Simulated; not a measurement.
# What r²SCAN and PBE0 cost for AlH5SO2

AlH5SO2 (SMILES [OH][AlH-]([OH2+])[SH]) has 9 atoms, and is taken here as neutral and with spin multiplicity 3, which need not be its ground state. A run at the PBE0/def2-TZVPD level (214 basis functions) needed 1.9 min, on 1 thread of an AMD EPYC (Zen 3).

Neighbour distances include: Al–S 2.26 Å, Al–O 1.75 to 2.02 Å, S–H 1.36 Å, Al–H 1.59 Å. Single point, computed with an electronic-structure code. Settings: def2-TZVPD (214 functions); unrestricted. PBE0 took 1.9 min on 1 thread of an AMD EPYC (Zen 3). Result: energy −793.67919 hartree.

Another geometry was used too. Neighbour distances include: Al–S 2.23 Å, Al–O 1.65 to 1.97 Å, S–H 1.33 Å, Al–H 1.52 Å. Single point, run with an electronic-structure code. Settings: def2-SVP (89 functions); unrestricted; no search from other starts. r²SCAN-D4 took 13 s on 1 thread of an AMD EPYC (Zen 3). Result: energy −793.52696 hartree.

The PBE0/def2-TZVPD run was launched with `dft run input.yaml --threads 1 --pin off --max-ram 2610MiB --events-out events.jsonl --progress --plain --runs-dir runs`.

Times are wall-clock times, each measured once on a host shared with other jobs, which makes it rough. The program was a development build of December 2026, and later builds may differ in speed. Unless noted, its times include a search for a lower state from other starts. The results hold for the settings shown, and need not be converged.
